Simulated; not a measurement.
# C5H6F3N at 3 levels of theory: results, times and hardware

C5H6F3N (SMILES C=NC(=CC)C(F)(F)F) has 15 atoms, and is taken here as neutral and with spin multiplicity 1. A run at the CCSD(T)/def2-SVP level (156 basis functions) finished in 64 s, on 4 threads of an Arm Neoverse V2.

Neighbour distances: C–F 1.34 to 1.35 Å, C–N 1.28 to 1.39 Å, C–C 1.35 to 1.51 Å, C–H 1.09 to 1.10 Å. Single points, computed with an electronic-structure code. Hardware for each run: 4 threads of an Arm Neoverse V2.
- MP2 (def2-TZVPP, 363 functions; 9 frozen orbitals): 12 s; energy −547.53855 hartree, correlation energy −1.74792 hartree
- CCSD(T) (def2-SVP, 156 functions; 9 frozen orbitals): 64 s; energy −546.61369 hartree, correlation energy −1.47261 hartree

No ratio is drawn from the two times, since the runs differ in settings.

Another geometry was used too. Neighbour distances: C–F 1.34 to 1.35 Å, C–N 1.26 to 1.38 Å, C–C 1.34 to 1.52 Å, C–H 1.08 to 1.09 Å. Single point, computed with an electronic-structure code. Settings: def2-SVP (156 functions); no search from other starts. r²SCAN-D4 took 2.0 s on 4 threads of an Arm Neoverse V2. Result: energy −547.70923 hartree.

The CCSD(T)/def2-SVP run was launched with `dft run input.yaml --threads 4 --pin off --max-ram 7830MiB --events-out events.jsonl --progress --plain --runs-dir runs`.

Each time is the wall time of a single run on a host shared with other jobs, which makes it rough. The program was a development build of December 2026, and later builds may differ in speed. Unless noted, its times include a search for a lower state from other starts. Results belong to these settings; their convergence is not shown here.
